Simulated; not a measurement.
# Bi3Te: results and run times by method

Bi3Te has 4 atoms, and is taken here as neutral and with spin multiplicity 2. A run at the CCSD(T)/def2-SVP level (104 basis functions) took 58 s, on 4 threads of an Intel Xeon 6975P-C (Granite Rapids), building on an earlier run. Every run below took under a minute.

Neighbour distances: Bi–Bi 2.79 to 3.12 Å, Bi–Te 2.79 Å. Single points, run with an electronic-structure code. Settings: unrestricted; no search from other starts; core potential; started from an earlier run. Each run used 4 threads of an Intel Xeon 6975P-C (Granite Rapids).

| Method | Basis | Energy (hartree) | Correlation energy (hartree) | Dipole (D) | Wall time | Notes |
| --- | --- | --- | --- | --- | --- | --- |
| PBE-D4 | def2-TZVP (200 functions) | −912.16066 | – | 3.07 | 7.0 s | also forces |
| r²SCAN-D4 | def2-TZVP (200 functions) | −912.46939 | – | – | 14 s |  |
| PBE0-D4 | def2-TZVP (200 functions) | −912.08603 | – | – | 26 s |  |
| r²SCAN0-D4 | def2-TZVP (200 functions) | −912.26672 | – | – | 34 s |  |
| B2PLYP | def2-TZVP (200 functions) | −911.20076 | – | – | 21 s | 16 frozen orbitals |
| CCSD(T) | def2-SVP (104 functions) | −908.24202 | −0.45498 | – | 58 s | 16 frozen orbitals |

No ratio to PBE-D4/def2-TZVP is drawn for the higher levels, since the runs differ in settings. ⟨S²⟩ of the unrestricted determinant reaches 1.88, against 0.75 for a pure spin state.

The CCSD(T)/def2-SVP run was launched with `dft run in.yaml --threads 4 --pin off --events-out ev --progress --plain --max-ram 8704MiB`.

Each time is the wall time of a single run on a shared host, where other jobs can slow it. The times of the program are those of a development build of December 2026. The results hold for the settings shown, and need not be converged.
